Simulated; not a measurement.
# The cost of calculations on Mg2NF

The system is a crystal of composition Mg2NF. A relaxation of cell and atoms at the r²SCAN+rVV10 level (4 atoms, 8×8×8 k mesh) finished in 19 s, on 2 threads of an AMD EPYC 7R13 (Zen 3). Every run below took under five minutes.

Starting cell: 4 atoms, space group R-3m, edges of 5.423 Å, angles of 33.9°, 11.06 Å³ per atom. Relaxation of cell and atoms, run with an electronic-structure code. Settings: plane waves to 500 eV with PAW; an 8×8×8 k mesh; no spin polarisation. r²SCAN+rVV10 took 19 s on 2 threads of an AMD EPYC 7R13 (Zen 3). Result: relaxed volume 10.89 Å³/atom, gap 1.25 eV.

Starting cell: 16 atoms, space group P1, edges of 10.988, 5.448 and 10.924 Å, angles of 33.7°, 33.5° and 33.7°, 11.17 Å³ per atom. Relaxation of cell and atoms, run with an electronic-structure code. Further output: fields on a grid. Settings: plane waves to 420 eV with PAW; a 4×6×4 k mesh; no spin polarisation. PBEsol took 3.5 min on one NVIDIA H100 GPU and 2 threads of an AMD EPYC 7R13 (Zen 3). Result: relaxed volume 11.82 Å³/atom, gap 1.03 eV.

The r²SCAN+rVV10 run was launched with `dft run input.yaml --threads 2 --pin off --max-ram 29491MiB --backend cpu --events-out ev --progress --plain --runs-dir out`.

Times are wall-clock times, each measured once on a host shared with other jobs, which makes it rough. Other jobs may have used the GPU too. The times of the program are those of a development build of December 2026. Gaps are read on the k mesh, which can miss the band edges. Results belong to these settings; their convergence is not shown here.
